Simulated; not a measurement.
# Timings for Au4: PBE, MP2 and more

Au4 has 4 atoms, and is taken here with a charge of −1 and with spin multiplicity 2. A run at the MP2/def2-TZVPD level (172 basis functions) finished in 8.0 s, on 4 threads of an Arm Neoverse V2, building on an earlier run. Every run below took under a minute.

Neighbour distances: Au–Au 2.72 to 2.81 Å. Single points, run with an electronic-structure code. Settings: def2-TZVPD (172 functions); unrestricted; no search from other starts; core potential; started from an earlier run. Each one ran with 4 threads of an Arm Neoverse V2.

| Method | Energy (hartree) | Correlation energy (hartree) | Wall time | Notes |
| --- | --- | --- | --- | --- |
| PBE-D4 | −543.30417 | – | 4.4 s | also forces |
| r²SCAN-D4 | −543.35787 | – | 11 s |  |
| PBE0-D4 | −543.09717 | – | 8.0 s |  |
| ωB97X-V | −542.93593 | – | 28 s |  |
| B2PLYP | −542.33955 | – | 11 s | no frozen orbitals |
| MP2 | −541.07618 | −1.80590 | 8.0 s | no frozen orbitals |

No ratio to PBE-D4 is drawn for the higher levels, since the runs differ in settings. ⟨S²⟩ of the unrestricted determinant reaches 1.00, against 0.75 for a pure spin state.

The MP2 run was launched with `dft run in.yaml --threads 4 --pin off --events-out ev --progress --plain --max-ram 3916MiB`.

Each time is the wall time of a single run on a host shared with other jobs, which makes it rough. The times of the program are those of a development build of December 2026. The results hold for the settings shown, and need not be converged.
